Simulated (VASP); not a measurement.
# HfB (I4mm) in VASP: notebook, part 2 of 2

VASP 6.6.1.

### Step 5. Phonons, LDA

INCAR reads:

```
SYSTEM = HfB
PREC = Accurate ; ENCUT = 520
EDIFF = 1E-8 ; ISMEAR = -1
SIGMA = 0.05 ; LREAL = .FALSE.
LASPH = .TRUE. ; NELM = 60
ALGO = Normal ; ISIF = 2
LWAVE = .FALSE. ; LCHARG = .FALSE.
IBRION = 8 ; NSW = 1
```

KPOINTS reads:

```
regular mesh
0
G
  7 7 7
  0 0 0
```

POSCAR reads:

```
HfB
1.0
    0.0000000000      2.3100000000      2.3100000000
    2.3100000000      0.0000000000      2.3100000000
    2.3100000000      2.3100000000      0.0000000000
Hf B
1 1
Direct
    0.5000000000      0.5000000000      0.5000000000
    0.0000000000      0.0000000000      0.0000000000
```

Potentials or basis: VASP PAW LDA potentials, release 64 (Hf_pv, B).

Run with:

```console
$ cat potpaw_LDA.64/Hf_pv/POTCAR potpaw_LDA.64/B/POTCAR > POTCAR
$ mpirun -np 1 vasp_std > vasp.out
```

OUTCAR:

```text
SYSTEM = HfB
   PREC = Accurate
   ENCUT = 520
   EDIFF = 1E-8
   ISMEAR = -1
   LREAL = .FALSE.
   LASPH = .TRUE.
   NELM = 60
   ISIF = 2
   IBRION = 8
   NSW = 1

 ion  position               nearest neighbor table
   1  0.500  0.500  0.500-   2 2.31   2 2.31   2 2.31   2 2.31   2 2.31   2 2.31
   2  0.000  0.000  0.000-   1 2.31   1 2.31   1 2.31   1 2.31   1 2.31   1 2.31

  LATTYP: Found a face centered cubic cell.
 ALAT       =     4.6200000000

  Lattice vectors:

 A1 = (   0.0000000000,   2.3100000000,   2.3100000000)
 A2 = (   2.3100000000,   0.0000000000,   2.3100000000)
 A3 = (   2.3100000000,   2.3100000000,   0.0000000000)

Analysis of symmetry for initial positions (statically):
=====================================================================
 Subroutine PRICEL returns:
 Original cell was already a primitive cell.

[... 483 lines left out ...]
------------------------ aborting loop because EDIFF is reached ----------------------------------------

 INTERNAL STRAIN TENSOR  FOR ION    2  DIRECTION 1   (eV/Angst):
 -----------------------------------------------------------------------------
    -0.00381  0.00000  0.00000
     0.00000 -0.00243 -0.00000
     0.00000 -0.00000 -0.00243

 INTERNAL STRAIN TENSOR FOR ION    2 for displacements in x,y,z  (eV/Angst):
          X           Y           Z          XY          YZ          ZX
  --------------------------------------------------------------------------------
  x     0.00000     0.00000     0.00000     0.00000     0.00000     0.00000
  y     0.00000     0.00000     0.00000     0.00000     0.00000     0.00000
  z     0.00000     0.00000     0.00000     0.00000     0.00000     0.00000

 SECOND DERIVATIVES (NOT SYMMETRIZED)
 ------------------------------------
               1X          1Y          1Z          2X          2Y          2Z
  1X   -10.078765    0.000000    0.000000   10.078765    0.000000    0.000000
  1Y     0.000000  -10.078765    0.000000    0.000000   10.078765    0.000000
  1Z     0.000000    0.000000  -10.078765    0.000000    0.000000   10.078765
  2X    10.072195    0.000000    0.000000  -10.072195    0.000000    0.000000
  2Y     0.000000   10.072195    0.000000    0.000000  -10.072195    0.000000
  2Z     0.000000    0.000000   10.072195    0.000000    0.000000  -10.072195

 Eigenvectors and eigenvalues of the dynamical matrix
 ----------------------------------------------------

   1 f  =   15.540231 THz    97.642149 2PiTHz  518.366301 cm-1    64.269201 meV
             X         Y         Z           dx          dy          dz
      2.310000  2.310000  2.310000     0.000000    0.239051    0.000000
      0.000000  0.000000  0.000000     0.000000   -0.971007    0.000000
[... 21 lines left out ...]
   6 f/i=    0.001176 THz     0.007389 2PiTHz    0.039228 cm-1     0.004864 meV
             X         Y         Z           dx          dy          dz
      2.310000  2.310000  2.310000     0.000000   -0.971007    0.000000
      0.000000  0.000000  0.000000     0.000000   -0.239051    0.000000

--------------------------------------------------------------------------------------------------------

 ELASTIC MODULI CONTR FROM IONIC RELAXATION (kBar)
 Direction    XX          YY          ZZ          XY          YZ          ZX
 --------------------------------------------------------------------------------
 XX           0.0000      0.0000      0.0000      0.0000      0.0000      0.0000
 YY           0.0000      0.0000      0.0000      0.0000      0.0000      0.0000
 ZZ           0.0000      0.0000      0.0000      0.0000      0.0000      0.0000
 XY           0.0000      0.0000      0.0000      0.0000      0.0000      0.0000
 YZ           0.0000      0.0000      0.0000      0.0000      0.0000      0.0000
 ZX           0.0000      0.0000      0.0000      0.0000      0.0000      0.0000
 --------------------------------------------------------------------------------
```

stdout:

```text
POSCAR found type information on POSCAR HfB
 POSCAR found :  2 types and       2 ions
 scaLAPACK will be used
 LDA part: xc-table for (Slater(with rela. corr.)+CA(PZ))
 , standard interpolation
 POSCAR, INCAR and KPOINTS ok, starting setup
 FFT: planning ... GRIDC
 FFT: planning ... GRID_SOFT
 FFT: planning ... GRID
 WAVECAR not read
 entering main loop
 Linear response reoptimize wavefunctions to high precision
 Linear response DOF=           2
 Linear response progress:
 first order change of Fermi-energy   0.49304E-03
 force on displaced ion       1 direction 1 : -10.079   0.000   0.000
 Linear response progress:
 first order change of Fermi-energy  -0.11595E-03
 force on displaced ion       2 direction 1 : -10.072   0.000   0.000
 Linear response finished
```

It took 20 s on 1 thread of Intel Xeon 6975P-C (Granite Rapids), shared host; peak memory 0.16 GiB.

What came out:

```
Highest phonon frequency at Γ, LO-TO splitting left out : 518 cm⁻¹
```

Phonon frequencies in cm⁻¹ (negative: imaginary):
```csv
q point,frequencies
"(0.000, 0.000, 0.000)",0 0 0 518 518 518
```

Caveat: the atoms weren't relaxed first, which shifts response properties. Spin-orbit coupling is left out, which matters for the levels of Hf.

### Step 6. Elastic constants, LDA

INCAR reads:

```
ALGO = Normal
EDIFF = 1E-8
ENCUT = 600
GGA = CA
IBRION = 6
ISIF = 3
ISMEAR = -1
LASPH = True
LCHARG = True
LREAL = False
LWAVE = False
NBANDS = 14
NELM = 100
NFREE = 2
NSW = 1
POTIM = 0.015
PREC = Accurate
SIGMA = 0.05
```

KPOINTS reads:

```
k-points
0
Gamma
  7 7 7
```

POSCAR is that of step 5.

Potentials or basis: VASP PAW LDA potentials, release 64 (Hf_pv, B).

Run with:

```console
$ cat potpaw_LDA.64/Hf_pv/POTCAR potpaw_LDA.64/B/POTCAR > POTCAR
$ mpirun -np 1 vasp_std > vasp.out
```

OUTCAR:

```text
EDIFF = 1E-8
   ENCUT = 600
   GGA = CA
   IBRION = 6
   ISIF = 3
   ISMEAR = -1
   LASPH = True
   LREAL = False
   NELM = 100
   NFREE = 2
   NSW = 1
   POTIM = 0.015
   PREC = Accurate

 ion  position               nearest neighbor table
   1  0.500  0.500  0.500-   2 2.31   2 2.31   2 2.31   2 2.31   2 2.31   2 2.31
[... 856 lines left out ...]
      2.310000  2.310000  2.310000     0.238964   -0.000000   -0.000000
      0.000000  0.000000  0.000000    -0.971028    0.000000   -0.000000
[... 21 lines left out ...]
   6 f/i=    0.000205 THz     0.001288 2PiTHz    0.006837 cm-1     0.000848 meV
             X         Y         Z           dx          dy          dz
      2.310000  2.310000  2.310000     0.002753    0.048638    0.969806
      0.000000  0.000000  0.000000     0.000677    0.011969    0.238663

--------------------------------------------------------------------------------------------------------

 ELASTIC MODULI CONTR FROM IONIC RELAXATION (kBar)
 Direction    XX          YY          ZZ          XY          YZ          ZX
 --------------------------------------------------------------------------------
 XX           0.0000      0.0000      0.0000      0.0000      0.0000      0.0000
 YY           0.0000      0.0000      0.0000      0.0000      0.0000      0.0000
 ZZ           0.0000      0.0000      0.0000      0.0000      0.0000      0.0000
 XY           0.0000      0.0000      0.0000      0.0000      0.0000      0.0000
 YZ           0.0000      0.0000      0.0000      0.0000      0.0000      0.0000
 ZX           0.0000      0.0000      0.0000      0.0000      0.0000      0.0000
 --------------------------------------------------------------------------------

 TOTAL ELASTIC MODULI (kBar)
 Direction    XX          YY          ZZ          XY          YZ          ZX
 --------------------------------------------------------------------------------
 XX        5686.7126    817.2937    817.2937      0.0000     -0.0000      0.0000
 YY         817.2937   5686.7126    817.2937     -0.0000      0.0000      0.0000
 ZZ         817.2937    817.2937   5686.7126     -0.0000      0.0000     -0.0000
 XY           0.0000     -0.0000     -0.0000    262.7422      0.0000     -0.0000
 YZ          -0.0000      0.0000      0.0000      0.0000    262.7422     -0.0000
 ZX           0.0000      0.0000     -0.0000     -0.0000     -0.0000    262.7422
 --------------------------------------------------------------------------------
```

stdout:

```text
POSCAR found type information on POSCAR HfB
 POSCAR found :  2 types and       2 ions
 scaLAPACK will be used
 LDA part: xc-table for (Slater(with rela. corr.)+CA(PZ))
 , standard interpolation
 POSCAR, INCAR and KPOINTS ok, starting setup
 FFT: planning ... GRIDC
 FFT: planning ... GRID_SOFT
 FFT: planning ... GRID
 WAVECAR not read
 entering main loop
 Found     2 degrees of freedom:
 Adding 6 more for cell shape distortion
 Finite differences POTIM= 0.01500 DOF=   8
 bond charge predicted
 Finite differences progress:
 bond charge predicted
 Finite differences progress:
 bond charge predicted
 Finite differences progress:
 bond charge predicted
 Finite differences progress:
 bond charge predicted
 Finite differences progress:
 bond charge predicted
 Finite differences progress:
 bond charge predicted
 Finite differences progress:
 bond charge predicted
 Finite differences progress:
 bond charge predicted
 Finite differences progress:
 bond charge predicted
 Finite differences progress:
 bond charge predicted
 Finite differences progress:
 bond charge predicted
 Finite differences progress:
 bond charge predicted
 Finite differences progress:
 bond charge predicted
 Finite differences progress:
 bond charge predicted
 Finite differences progress:
 bond charge predicted
 Finite differences progress:
```

Run time: 2.8 min. Hardware: 1 thread of Intel Xeon 6975P-C (Granite Rapids), shared host; peak memory 0.21 GiB.

What came out:

| Property | Result |
| --- | --- |
| Elastic constants C11, C12, C44 | 588, 101, 26 GPa |
| Voigt bulk modulus | 264 GPa |
| Highest phonon frequency at Γ, LO-TO splitting left out | 518 cm⁻¹ |

Phonon frequencies in cm⁻¹ (negative: imaginary):
```tsv
q point	frequencies
(0.000, 0.000, 0.000)	0 0 0 518 518 518
```

Elastic tensor in Voigt notation (GPa, in the Cartesian axes of the cell as first typed):
```
588 101 101   0   0   0
101 588 101   0   0   0
101 101 588   0   0   0
  0   0   0  26   0   0
  0   0   0   0  26   0
  0   0   0   0   0  26
```

Clamped-ion elastic tensor (GPa):
```
588 101 101   0   0   0
101 588 101   0   0   0
101 101 588   0   0   0
  0   0   0  26   0   0
  0   0   0   0  26   0
  0   0   0   0   0  26
```

Pressure term: the cell is under a pressure of 19.7 GPa, the mean of the first three numbers on OUTCAR's first "in kB" line. By the convention of its IBRION = 6 tables, VASP leaves the pressure out of the nine constants of the upper-left block (C11, C12, …, C33). The slopes of stress against strain, which give the moduli and decide stability, include it. So 19.7 GPa was added to those nine, and the others, such as C44, are unchanged. That makes C11 588 GPa in place of 569, and the Voigt bulk modulus 264 GPa in place of 244. The table in the OUTCAR excerpt is as VASP printed it.

Caveat: the cell is under stress, which shifts elastic constants. Spin-orbit coupling is left out, which matters for the levels of Hf.
